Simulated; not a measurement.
Mg62Zr2Si32 at 2 levels of theory: results, times and hardware

The system is a supercell of composition Mg62Zr2Si32. A run at the r²SCAN level (96 atoms, 1×1×1 shifted k mesh) took 12 s, on one NVIDIA H100 GPU and 4 threads of an AMD EPYC 7R13 (Zen 3).

Cell: 96 atoms, edges of 12.649 Å, angles of 90°, 21.08 Å³ per atom. Single point with forces, populations and analysis of states, run with an electronic-structure code. Settings: plane waves to 500 eV with PAW; a 1×1×1 shifted k mesh; no spin polarisation; symmetry off. r²SCAN took 12 s on one NVIDIA H100 GPU and 4 threads of an AMD EPYC 7R13 (Zen 3). Result: gap 0.07 eV, largest force 0.154 eV/Å.

Starting cell: 96 atoms, edges of 12.649 Å, angles of 90°, 21.08 Å³ per atom. Its atoms' positions may differ from those above. Relaxation of the atoms, run with an electronic-structure code. Further output: populations. Settings: plane waves to 420 eV with PAW; a 1×1×1 shifted k mesh; no spin polarisation; symmetry off. PBEsol took 10 s on one NVIDIA H100 GPU and 4 threads of an AMD EPYC 7R13 (Zen 3). Result: gap 0.06 eV.

The r²SCAN run was launched with:
    dft run in.yaml --threads 4 --pin off --max-ram 42750MiB --runs-dir r --events-out ev --progress --plain --backend cuda --devices 0, --max-vram 37GiB

Each time is the wall time of a single run on a shared host, where other jobs can slow it. Other jobs may have used the GPU too. The times of the program are those of a development build of December 2026. Gaps lie between the cell's highest filled and lowest empty level on the k mesh. The results hold for the settings shown, and need not be converged.
